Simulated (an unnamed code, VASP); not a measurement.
BiSBr: results and run times by method

The system is a slab of composition BiSBr. A run at the HSE06 level (3 atoms, 6×6×1 k mesh) finished in 2.2 min in the unnamed code, on 4 threads of an Intel Xeon at 2.6 GHz (Ice Lake).

Cell: 3 atoms, edges of 3.965, 3.965 and 30.534 Å, angles of 90°, 90° and 120°. Single points with forces and stress, computed with the unnamed code. Settings: no spin polarisation.

Method  Basis        k mesh   Gap (eV)  Largest force (eV/Å)  Wall time  Hardware                                     Notes
PBE     PAW, 420 eV  6×6×1    2.16      0.162                 2.2 s      4 threads, Arm Neoverse V1
r²SCAN  PAW, 500 eV  12×12×1  2.37      0.002                 12 s       4 threads, Intel Xeon at 2.6 GHz (Ice Lake)  also bands on a path
HSE06   PAW, 420 eV  6×6×1    2.79      0.176                 2.2 min    4 threads, Intel Xeon at 2.6 GHz (Ice Lake)  also bands on a path
PBE0    PAW, 420 eV  6×6×1    3.47      0.189                 2.3 min    4 threads, Intel Xeon at 2.6 GHz (Ice Lake)  also bands on a path

No ratio to PBE is drawn for r²SCAN, HSE06 or PBE0, since the runs differ in hardware and settings. The gap is 0.63 eV wider with HSE06 than with PBE.

The cell is the same as above. Single points with forces and stress, computed with VASP 6.6.1. Settings: no spin polarisation.

Method  Basis                      k mesh   Gap (eV)  Largest force (eV/Å)  Hardware                      Notes
PBE     PAW (Bi_d, Br, S), 400 eV  12×12×1  2.14      0.165                 1 MPI rank, Intel Xeon
r²SCAN  PAW (Bi_d, Br, S), 440 eV  6×6×1    2.41      0.008                 1 MPI rank, Intel Xeon        also fields on a grid
PBE0    PAW (Bi_d, Br, S), 400 eV  6×6×1    3.49      0.189                 1 MPI rank, AMD EPYC (Zen 5)  also fields on a grid

The starting cell is the same as above. Relaxation of the atoms and part of the cell, run with the unnamed code. Settings: plane waves to 420 eV with PAW; a 6×6×1 k mesh; no spin polarisation. HSE06 took 5.7 min on 4 threads of an Intel Xeon at 2.6 GHz (Ice Lake). Result: gap 2.81 eV.

Another structure of this composition, at the start: 3 atoms, edges of 4.107, 4.107 and 30.067 Å, angles of 90°, 90° and 120°. Relaxations of the atoms and part of the cell, computed with the unnamed code. Settings: a 6×6×1 k mesh; no spin polarisation. Hardware for each run: 4 threads of an AMD EPYC 9R45 (Zen 5).

Method  Basis        Gap (eV)  Wall time
PBEsol  PAW, 420 eV  1.76      5.3 s
r²SCAN  PAW, 500 eV  2.16      14 s

No ratio is drawn from the two times, since the runs differ in settings.

The HSE06 (single point) run was launched with:
    dft run input.yaml --threads 4 --pin off --max-ram 5529MiB --backend cpu --events-out ev --progress --plain --runs-dir out

Each time is the wall time of a single run on a shared host, where other jobs can slow it. The unnamed code was a development build of December 2026, and later builds may differ in speed. Gaps lie between the cell's highest filled and lowest empty level on the k mesh. The results hold for the settings shown, and need not be converged.
